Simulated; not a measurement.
# Timings for C4H6B2S: r²SCAN and PBE0

C4H6B2S (SMILES BC1=CC=CB1S) has 13 atoms, and is taken here as neutral and with spin multiplicity 3, which need not be its ground state. A run at the PBE0/def2-SVPD level (195 basis functions) needed 39 s, on 2 threads of an AMD EPYC (Zen 3).

Neighbour distances include: B–S 1.78 Å, C–C 1.35 to 1.49 Å, B–C 1.53 to 1.59 Å, S–H 1.36 Å. Single point, run with an electronic-structure code. Settings: def2-SVPD (195 functions); unrestricted. PBE0 took 39 s on 2 threads of an AMD EPYC (Zen 3). Result: energy −603.17595 hartree.

Another geometry was used too. Neighbour distances include: B–S 1.76 Å, C–C 1.34 to 1.46 Å, B–C 1.53 to 1.59 Å, S–H 1.33 Å. Single point, computed with an electronic-structure code. Settings: def2-SVP (132 functions); unrestricted; no search from other starts. r²SCAN-D4 took 16 s on 2 threads of an AMD EPYC (Zen 3). Result: energy −603.40830 hartree.

The PBE0/def2-SVPD run was launched with `dft run input.yaml --threads 2 --pin off --max-ram 5220MiB --events-out events.jsonl --progress --plain --runs-dir runs`.

Each time is the wall time of a single run on a host shared with other jobs, which makes it rough. The program was a development build of December 2026, and later builds may differ in speed. Unless noted, its times include a search for a lower state from other starts. Results belong to these settings; their convergence is not shown here.
